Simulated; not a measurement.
CH4STe at 2 levels of theory: results, times and hardware

CH4STe has 7 atoms, and is taken here as neutral and with spin multiplicity 1. A run at the r²SCAN-D4/def2-SVP level (78 basis functions) finished in 3.3 s, on 1 thread of an Arm Neoverse N1. Every run below took under ten seconds.

Neighbour distances: C–Te 2.50 Å, C–S 1.56 Å, Te–H 1.63 Å. No bond of normal length joins CH2STe, H and H, which come within 0.80 Å. Single points, computed with an electronic-structure code. Each run used 1 thread of an Arm Neoverse N1.

Method     Basis                    Energy (hartree)  Wall time  Notes
r²SCAN-D4  def2-SVP (78 functions)  −706.45251        3.3 s      no search from other starts; core potential
HF         STO-3G (45 functions)    −6979.80385       0.79 s

No ratio is drawn from the two times, since the runs differ in settings.

The r²SCAN-D4/def2-SVP run was launched with:
    dft run input.yaml --threads 1 --pin off --max-ram 2610MiB --events-out events.jsonl --progress --plain --runs-dir runs

Times are wall-clock times, each measured once on a shared host, where other jobs can slow it. The program was a development build of December 2026, and later builds may differ in speed. Unless noted, its times include a search for a lower state from other starts. Results belong to these settings; their convergence is not shown here.
